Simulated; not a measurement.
# What PBE and RPA@PBE cost for Ti4

Ti4 has 4 atoms, and is taken here as neutral and with spin multiplicity 1. A run at the RPA@PBE/def2-TZVP level (180 basis functions) took 35 s, on 4 threads of an Intel Xeon 6975P-C (Granite Rapids), building on an earlier run. Every run below took under a minute.

Neighbour distances: Ti–Ti 2.47 to 2.48 Å. Single points, run with an electronic-structure code. Settings: def2-TZVP (180 functions); no search from other starts; started from an earlier run. Each one ran with 4 threads of an Intel Xeon 6975P-C (Granite Rapids).
- PBE-D4: 3.1 s; energy −3396.77200 hartree, HOMO–LUMO gap 0.05 eV
- r²SCAN-D4: 14 s; energy −3397.44241 hartree, HOMO–LUMO gap 0.17 eV
- HSE06-D4: 13 s; energy −3396.67226 hartree, HOMO–LUMO gap 0.96 eV
- PBE0-D4 (also forces): 17 s; energy −3396.70115 hartree, HOMO–LUMO gap 1.71 eV, dipole 0.85 D
- PBE-QIDH (20 frozen orbitals): 24 s; energy −3396.14167 hartree
- RPA@PBE (20 frozen orbitals): 35 s; energy −3395.37567 hartree, correlation energy −2.69179 hartree

No ratio to PBE-D4 is drawn for the higher levels, because of different settings or a start from an earlier run.

The RPA@PBE run was launched with `dft run in.yaml --threads 4 --pin off --events-out ev --progress --plain --max-ram 8704MiB`.

Each time is the wall time of a single run on a host shared with other jobs, which makes it rough. The program was a development build of December 2026, and later builds may differ in speed. Results belong to these settings; their convergence is not shown here.
